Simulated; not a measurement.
# Timings for CClFI: LDA, CCSD(T) and more

CClFI (SMILES F[C](Cl)I) has 4 atoms, and is taken here as neutral and with spin multiplicity 2. A run at the CCSD(T)/def2-TZVPP level (154 basis functions) finished in 76 s, on 4 threads of an Intel Xeon at 2.8 GHz. Every run below took under five minutes.

Neighbour distances: C–I 2.09 Å, C–Cl 1.71 Å, C–F 1.32 Å. Single points, run with an electronic-structure code. Settings: unrestricted; core potential. Each run used 4 threads of an Intel Xeon at 2.8 GHz.

| Method | Basis | Energy (hartree) | Correlation energy (hartree) | Dipole (D) | Wall time | Notes |
| --- | --- | --- | --- | --- | --- | --- |
| LDA | def2-TZVPP (154 functions) | −892.98731 | – | – | 1.6 s |  |
| revPBE-D4 | def2-TZVPP (154 functions) | −895.79010 | – | – | 1.8 s |  |
| B97M-V | def2-TZVPP (154 functions) | −895.68665 | – | – | 4.6 s |  |
| r²SCAN-D4 | def2-TZVPP (154 functions) | −895.88835 | – | 0.49 | 3.4 s | also forces |
| HSE06-D4 | def2-TZVPP (154 functions) | −895.57183 | – | – | 2.2 s |  |
| PBE0-D4 | def2-TZVPP (154 functions) | −895.58690 | – | – | 3.1 s |  |
| r²SCANh-D4 | def2-TZVPP (154 functions) | −895.86766 | – | – | 3.2 s |  |
| PBE-QIDH | def2-TZVPP (154 functions) | −895.32237 | – | – | 3.1 s | 11 frozen orbitals |
| MP2 | def2-QZVPP (266 functions) | −894.78190 | −1.29145 | – | 11 s | 11 frozen orbitals |
| RPA@PBE | def2-TZVPP (154 functions) | −894.92913 | −1.51571 | – | 3.2 s | 11 frozen orbitals |
| CCSD(T) | def2-TZVPP (154 functions) | −894.56332 | −1.09311 | – | 76 s | 11 frozen orbitals |

No ratio to LDA/def2-TZVPP is drawn for the higher levels, because of different settings or searches for a lower state.

The CCSD(T)/def2-TZVPP run was launched with `dft run in.yaml --threads 4 --pin off --events-out ev --progress --plain --max-ram 10444MiB`.

Times are wall-clock times, each measured once on a shared host, where other jobs can slow it. The times of the program are those of a development build of December 2026. Unless noted, its times include a search for a lower state from other starts. The results hold for the settings shown, and need not be converged.
